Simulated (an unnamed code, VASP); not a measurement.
# What PBE and G₀W₀@PBE cost for BeSiAs2

The system is a crystal of composition BeSiAs2. A run at the G₀W₀@PBE level (4 atoms, 4×4×2 k mesh) needed 5.0 min in the unnamed code, on 2 threads of an Intel Xeon Platinum 8488C (Sapphire Rapids).

Cell: 4 atoms, space group P-4m2, edges of 3.769, 3.769 and 5.319 Å, angles of 90°, 18.89 Å³ per atom. Single points, computed with the unnamed code. Settings: no spin polarisation.

| Method | Basis | k mesh | Gap (eV) | Pressure (GPa) | Largest force (eV/Å) | Wall time | Hardware | Notes |
| --- | --- | --- | --- | --- | --- | --- | --- | --- |
| PBE | PAW, 420 eV | 6×6×4 | 0.72 | 1.7 | 0.224 | 1.7 s | 4 threads, Arm Neoverse V1 | also forces and stress |
| r²SCAN | PAW, 500 eV | 6×6×4 | 0.97 | 0.0 | 0.001 | 6.5 s | 2 threads, Arm Neoverse V1 | also forces and stress |
| HSE06 | PAW, 420 eV | 4×4×2 | 1.35 | −0.1 | 0.013 | 12 s | 4 threads, Arm Neoverse V1 | also forces, stress and fields on a grid |
| HSE06 | PAW, 420 eV | 4×4×4 | 1.34 | −0.2 | 0.009 | 28 s | 4 threads, Arm Neoverse V2 | also forces, stress and bands on a path |
| G₀W₀@HSE06 | PAW, 420 eV | 4×4×2 | 1.57 | – | – | 3.1 min | 2 threads, Intel Xeon Platinum 8488C (Sapphire Rapids) | 284 empty bands; screening to 140 eV; contour deformation |
| G₀W₀@LDA | PAW, 420 eV | 4×4×2 | 1.21 | – | – | 97 s | 2 threads, Intel Xeon Platinum 8488C (Sapphire Rapids) | 284 empty bands; screening to 140 eV; contour deformation |
| G₀W₀@PBE | PAW, 420 eV | 4×4×2 | 1.31 | – | – | 5.0 min | 2 threads, Intel Xeon Platinum 8488C (Sapphire Rapids) | 522 empty bands; screening to 210 eV; contour deformation |

No ratio to PBE is drawn for the higher levels, since the runs differ in hardware or settings. The 1.57 eV of G₀W₀@HSE06 is a quasiparticle gap; its starting point has 1.35 eV.

Starting cell: 4 atoms, space group P-4m2, edges of 3.798, 3.798 and 5.341 Å, angles of 90°, 19.26 Å³ per atom. Relaxations of cell and atoms, computed with VASP 6.6.1. Settings: a 6×6×4 k mesh; no spin polarisation.

| Method | Basis | Relaxed volume (Å³/atom) | Gap (eV) | Hardware |
| --- | --- | --- | --- | --- |
| PBEsol | PAW (As, Be, Si), 600 eV | 18.79 | 0.55 | 1 MPI rank, Intel Xeon Gold 6455B (Sapphire Rapids) |
| r²SCAN | PAW (As, Be, Si), 660 eV | 18.93 | 0.98 | 1 MPI rank, AMD EPYC 9R14 (Zen 4) |

The G₀W₀@PBE run was launched with `dft run input.yaml --threads 2 --pin off --max-ram 3686MiB --backend cpu --events-out ev --progress --plain --runs-dir out`.

Times are wall-clock times, each measured once on a host shared with other jobs, which makes it rough. The times of the unnamed code are those of a development build of December 2026. Gaps are read on the k mesh, which can miss the band edges. The results hold for the settings shown, and need not be converged.
